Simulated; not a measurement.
# How long does CCSD(T) take for CH4AlBS?

CH4AlBS has 8 atoms, and is taken here as neutral and with spin multiplicity 1. A run at the CCSD(T)/def2-TZVPP level (202 basis functions) took 57 s, on 2 threads of an Arm Neoverse V1.

Neighbour distances include: Al–S 2.19 Å, B–S 1.83 Å, Al–C 1.95 Å, Al–B 2.34 Å. Single points, run with an electronic-structure code. Settings: def2-TZVPP (202 functions). Each one ran with 2 threads of an Arm Neoverse V1.

| Method | Energy (hartree) | Correlation energy (hartree) | HOMO–LUMO gap (eV) | Wall time | Notes |
| --- | --- | --- | --- | --- | --- |
| PBE-D4 | −705.67579 | – | – | 2.8 s |  |
| r²SCAN-D4 | −705.98437 | – | – | 6.5 s |  |
| B3LYP-D4 | −706.13347 | – | – | 3.6 s |  |
| PBE0-D4 | −705.74507 | – | 6.16 | 3.8 s |  |
| ωB97M-V | −706.00469 | – | – | 13 s |  |
| CCSD(T) | −705.00672 | −0.58404 | – | 57 s | 12 frozen orbitals |

On like hardware and at like settings, r²SCAN-D4 took about 2.3 times as long as PBE-D4, ωB97M-V about 4.5 times and CCSD(T) about 20 times.

The CCSD(T) run was launched with `dft run in.yaml --threads 2 --pin off --events-out ev --progress --plain --max-ram 4352MiB`.

Each time is the wall time of a single run on a host shared with other jobs, which makes it rough. The program was a development build of December 2026, and later builds may differ in speed. Unless noted, its times include a search for a lower state from other starts. Results belong to these settings; their convergence is not shown here.
